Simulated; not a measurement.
# The cost of calculations on BaRuO3

The system is a crystal of composition BaRuO3. A run at the HSE06 level (5 atoms, 6×6×6 k mesh) took 2.1 min, on 4 threads of an Arm Neoverse V2.

Starting cell: 5 atoms, space group Pm-3m, edges of 4.064 Å, angles of 90°, 13.42 Å³ per atom. Relaxations of cell and atoms, computed with an electronic-structure code. Settings: no spin polarisation.
- PBE (plane waves to 420 eV with PAW; 10×10×10 mesh): 31 s on 1 thread of an Arm Neoverse V2; relaxed volume 13.05 Å³/atom, no gap
- r²SCAN (plane waves to 500 eV with PAW; 7×7×7 mesh): 29 s on 1 thread of an Intel Xeon at 2.3 GHz; relaxed volume 12.79 Å³/atom, no gap

No cost ratio is given, since the runs differ in hardware and settings.

Another cell: 5 atoms, space group Pm-3m, edges of 3.985 Å, angles of 90°, 12.66 Å³ per atom. Single points with forces, stress and populations, computed with an electronic-structure code. Settings: plane waves to 420 eV with PAW; spin-polarised. Each one ran with 4 threads of an Arm Neoverse V2.
- PBEsol+U (10×10×10 mesh; U = 2.5 eV on Ru; started from an earlier run; also analysis of states): 36 s; no gap, pressure 0.0 GPa, net moment 1.97 μB
- HSE06 (6×6×6 mesh; also bands on a path): 2.1 min; no gap, pressure 1.3 GPa, net moment 2.16 μB

No ratio is drawn from the two times, since the runs differ in settings.

The HSE06 run was launched with `dft run input.yaml --threads 4 --pin off --max-ram 10240MiB --backend cpu --events-out ev --progress --plain --runs-dir out`.

Each time is the wall time of a single run on a shared host, where other jobs can slow it. The program was a development build of December 2026, and later builds may differ in speed. With spin, its times can include a search for a lower state. Some runs may not have reached the lowest state. Results belong to these settings; their convergence is not shown here.
